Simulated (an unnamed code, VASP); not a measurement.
# What r²SCAN cost for Na3TlS3

The system is a crystal of composition Na3TlS3. A relaxation of cell and atoms at the r²SCAN+rVV10 level (7 atoms, 6×6×6 k mesh) finished in 91 s in the unnamed code, on 4 threads of an Arm Neoverse V1.

Starting cell: 7 atoms, space group R3m, edges of 7.115 Å, angles of 115.2°, 28.23 Å³ per atom. Relaxation of cell and atoms, run with the unnamed code. Settings: plane waves to 500 eV with PAW; a 6×6×6 k mesh; no spin polarisation. r²SCAN+rVV10 took 91 s on 4 threads of an Arm Neoverse V1. Result: relaxed volume 27.84 Å³/atom, gap 1.90 eV.

The cell is the same as at the start above. Single point with forces, stress and fields on a grid, computed with VASP 6.6.1. Settings: plane waves to 500 eV with PAW (Na_pv, S, Tl_d); a 4×4×4 k mesh; no spin polarisation; PBEsol. Result: gap 1.57 eV, pressure 0.0 GPa, largest force 0.014 eV/Å.

The r²SCAN+rVV10 run was launched with `dft run input.yaml --threads 4 --pin off --max-ram 4608MiB --backend cpu --events-out ev --progress --plain --runs-dir out`.

Each time is the wall time of a single run on a shared host, where other jobs can slow it. The times of the unnamed code are those of a development build of December 2026. Gaps are read on the k mesh, which can miss the band edges. Results belong to these settings; their convergence is not shown here.
